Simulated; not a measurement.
# How long does CCSD(T) take for C2H8HfO3Se?

C2H8HfO3Se has 15 atoms, and is taken here with a charge of +1 and with spin multiplicity 2. A run at the CCSD(T)/def2-TZVPP level (371 basis functions) took 11 min, on one NVIDIA H100 GPU and 2 threads of an AMD EPYC 7R13 (Zen 3).

Neighbour distances include: Hf–Se 2.62 Å, Hf–O 1.91 to 1.92 Å, C–O 1.39 Å, Se–H 1.47 Å. Single points, run with an electronic-structure code. Settings: unrestricted; core potential. Hardware for each run: one NVIDIA H100 GPU and 2 threads of an AMD EPYC 7R13 (Zen 3).

| Method | Basis | Energy (hartree) | Correlation energy (hartree) | Wall time | Notes |
| --- | --- | --- | --- | --- | --- |
| PBE-D4 | def2-TZVPP (371 functions) | −2755.66171 | – | 14 s |  |
| r²SCAN-D4 | def2-TZVPP (371 functions) | −2756.19452 | – | 8.5 s |  |
| B3LYP-D4 | def2-TZVPP (371 functions) | −2756.41264 | – | 6.5 s |  |
| PBE0-D4 | def2-TZVPP (371 functions) | −2755.70262 | – | 4.9 s |  |
| ωB97M-V | def2-TZVPP (371 functions) | −2756.00141 | – | 7.5 s |  |
| B2PLYP | def2-TZVPP (371 functions) | −2755.63544 | – | 10 s | 14 frozen orbitals |
| MP2 | def2-QZVPP (695 functions) | −2754.52560 | −2.05570 | 12 s | 14 frozen orbitals |
| CCSD(T) | def2-TZVPP (371 functions) | −2754.13070 | −1.72348 | 11 min | 14 frozen orbitals |

No ratio to PBE-D4/def2-TZVPP is drawn for the higher levels, because of different settings or searches for a lower state.

The CCSD(T)/def2-TZVPP run was launched with `dft run in.yaml --threads 2 --pin off --events-out ev --progress --plain --max-ram 31744MiB --backend cuda --devices 0, --max-vram 18GiB`.

Each time is the wall time of a single run on a shared host, where other jobs can slow it. Other jobs may have used the GPU too. The program was a development build of December 2026, and later builds may differ in speed. Unless noted, its times include a search for a lower state from other starts. The results hold for the settings shown, and need not be converged.
